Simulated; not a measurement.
# How long does MP2 take for C7H5BrO2Ru?

C7H5BrO2Ru has 16 atoms, and is taken here as neutral and with spin multiplicity 3, which need not be its ground state. A run at the MP2/def2-SVP level (214 basis functions) took 16 s, on 4 threads of an Intel Xeon Platinum 8259CL (Cascade Lake), building on an earlier run.

Neighbour distances include: Ru–Br 2.58 Å, Ru–C 1.86 to 2.56 Å, C–O 1.16 Å, C–C 1.41 to 1.45 Å. Single points, computed with an electronic-structure code. Settings: unrestricted; no search from other starts; core potential; started from an earlier run. Each run used 4 threads of an Intel Xeon Platinum 8259CL (Cascade Lake).
- LDA (def2-TZVP, 397 functions): 9.5 s; energy −3082.27977 hartree
- PBE-D4 (def2-TZVP, 397 functions): 17 s; energy −3088.68420 hartree
- r²SCAN-D4 (def2-TZVP, 397 functions): 28 s; energy −3089.31796 hartree
- LC-ωPBE (def2-TZVP, 397 functions): 61 s; energy −3088.82759 hartree
- PBE0-D4 (def2-TZVP, 397 functions): 41 s; energy −3088.71344 hartree
- MP2 (def2-SVP, 214 functions; 18 frozen orbitals): 16 s; energy −3085.55522 hartree, correlation energy −1.96683 hartree

No ratio to PBE-D4/def2-TZVP is drawn for the higher levels, because of different settings or a start from an earlier run.

The MP2/def2-SVP run was launched with `dft run in.yaml --threads 4 --pin off --events-out ev --progress --plain --max-ram 6963MiB`.

Each time is the wall time of a single run on a shared host, where other jobs can slow it. The program was a development build of December 2026, and later builds may differ in speed. The results hold for the settings shown, and need not be converged.
